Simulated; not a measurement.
# Si16C16N: results and run times by method

The system is a supercell of composition Si16C16N with a charge of +1 per cell. A run at the HSE06 level (33 atoms, 1×1×1 shifted k mesh) needed 6.1 s, on 8 threads of an Intel Xeon 6975P-C (Granite Rapids), building on an earlier run. Every run below took under ten seconds.

Cell: 33 atoms, edges of 7.586 Å, angles of 109.5°, 10.18 Å³ per atom. Single points with forces, computed with an electronic-structure code. Settings: a 1×1×1 shifted k mesh; no spin polarisation. Each one ran with 8 threads of an Intel Xeon 6975P-C (Granite Rapids).

| Method | Basis | Gap (eV) | Largest force (eV/Å) | Wall time | Notes |
| --- | --- | --- | --- | --- | --- |
| LDA | PAW (an earlier set), 420 eV | 2.10 | 0.357 | 1.3 s |  |
| PBE | PAW (an earlier set), 550 eV | 2.15 | 0.008 | 1.3 s |  |
| r²SCAN | PAW (an earlier set), 500 eV | 2.49 | 0.518 | 2.0 s |  |
| HSE06 | PAW (an earlier set), 420 eV | 3.22 | 0.471 | 6.1 s | started from an earlier run; also populations and analysis of states |

No ratio to PBE is drawn for r²SCAN or HSE06, since the runs differ in settings. From LDA to HSE06 the gap goes from 2.10 to 3.22 eV.

The HSE06 run was launched with `dft run input.yaml --threads 8 --pin off --max-ram 19783MiB --backend cpu --events-out ev --progress --plain --runs-dir out`.

Each time is the wall time of a single run on a host shared with other jobs, which makes it rough. The times of the program are those of a development build of December 2026. Gaps lie between the cell's highest filled and lowest empty level on the k mesh. The 1×1×1 mesh is coarse, and a denser one would cost more. The results hold for the settings shown, and need not be converged.
